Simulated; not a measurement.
CH8OSiSn: results and run times by method

CH8OSiSn (SMILES C[SiH](O)[SnH3]) has 12 atoms, and is taken here as neutral and with spin multiplicity 1. A run at the CCSD(T)/def2-TZVPP level (266 basis functions) took 4.8 min, on 4 threads of an Arm Neoverse V1. Every run below took under five minutes.

Neighbour distances include: Sn–Si 2.58 Å, Si–O 1.66 Å, Si–C 1.87 Å, Sn–H 1.71 Å. Single points, run with an electronic-structure code. Settings: core potential. Hardware for each run: 4 threads of an Arm Neoverse V1.

Method     Basis                       Energy (hartree)  Correlation energy (hartree)  HOMO–LUMO gap (eV)  Dipole (D)  Wall time  Notes
PBE-D4     def2-TZVPP (266 functions)  −621.73929        –                             5.16                1.64        3.0 s      also forces
r²SCAN-D4  def2-TZVPP (266 functions)  −622.02704        –                             5.76                1.66        5.5 s      also forces
PBE0-D4    def2-TZVPP (266 functions)  −621.79125        –                             7.07                –           3.7 s
ωB97M-V    def2-TZVPP (266 functions)  −621.90171        –                             10.65               1.61        15 s       also forces
ωB97X-V    def2-TZVPP (266 functions)  −621.93484        –                             11.17               –           10 s
B2PLYP     def2-TZVPP (266 functions)  −621.60959        –                             –                   –           7.0 s      11 frozen orbitals
MP2        def2-QZVPP (506 functions)  −620.92768        −1.13755                      –                   –           25 s       11 frozen orbitals
CCSD(T)    def2-TZVPP (266 functions)  −620.72731        −0.95386                      –                   –           4.8 min    11 frozen orbitals

At the same numerical settings on the same kind of machine, r²SCAN-D4/def2-TZVPP took about 1.9 times as long as PBE-D4/def2-TZVPP, and ωB97M-V/def2-TZVPP about 4.9 times. No ratio to PBE-D4/def2-TZVPP is drawn for the other higher levels, since the runs differ in settings.

The CCSD(T)/def2-TZVPP run was launched with:
    dft run in.yaml --threads 4 --pin off --events-out ev --progress --plain --max-ram 10444MiB

Times are wall-clock times, each measured once on a shared host, where other jobs can slow it. The times of the program are those of a development build of December 2026. Unless noted, its times include a search for a lower state from other starts. The results hold for the settings shown, and need not be converged.
